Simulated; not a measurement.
# What r²SCAN and CCSD(T) cost for C2H2F

C2H2F (SMILES [C]CF) has 5 atoms, and is taken here as neutral and with spin multiplicity 2. A run at the CCSD(T)/def2-TZVP level (105 basis functions) took 45 s, on 1 thread of an AMD EPYC 7R43 (Zen 3).

Neighbour distances: C–F 1.39 Å, C–C 1.42 Å, C–H 1.10 to 1.11 Å. Single points, run with an electronic-structure code. Settings: unrestricted. Each one ran with 1 thread of an AMD EPYC 7R43 (Zen 3).

| Method | Basis | Energy (hartree) | Wall time | Notes |
| --- | --- | --- | --- | --- |
| r²SCAN-D4 | def2-SVP (52 functions) | −176.81867 | 2.7 s | no search from other starts |
| HF | STO-3G (17 functions) | −173.81038 | 0.42 s |  |

No cost ratio is given, since the runs differ in settings. ⟨S²⟩ of the unrestricted determinant reaches 1.01, against 0.75 for a pure spin state.

Another geometry was used too. Neighbour distances: C–F 1.40 Å, C–C 1.45 Å, C–H 1.11 Å. Single point, run with an electronic-structure code. Settings: def2-TZVP (105 functions); unrestricted. CCSD(T) (3 frozen orbitals) took 45 s on 1 thread of an AMD EPYC 7R43 (Zen 3). Result: energy −176.79924 hartree, correlation energy −0.55587 hartree.

⟨S²⟩ of the unrestricted determinant reaches 0.92, against 0.75 for a pure spin state.

The CCSD(T)/def2-TZVP run was launched with `dft run input.yaml --threads 1 --pin off --max-ram 2610MiB --events-out events.jsonl --progress --plain --runs-dir runs`.

Times are wall-clock times, each measured once on a shared host, where other jobs can slow it. The times of the program are those of a development build of December 2026. Unless noted, its times include a search for a lower state from other starts. Results belong to these settings; their convergence is not shown here.
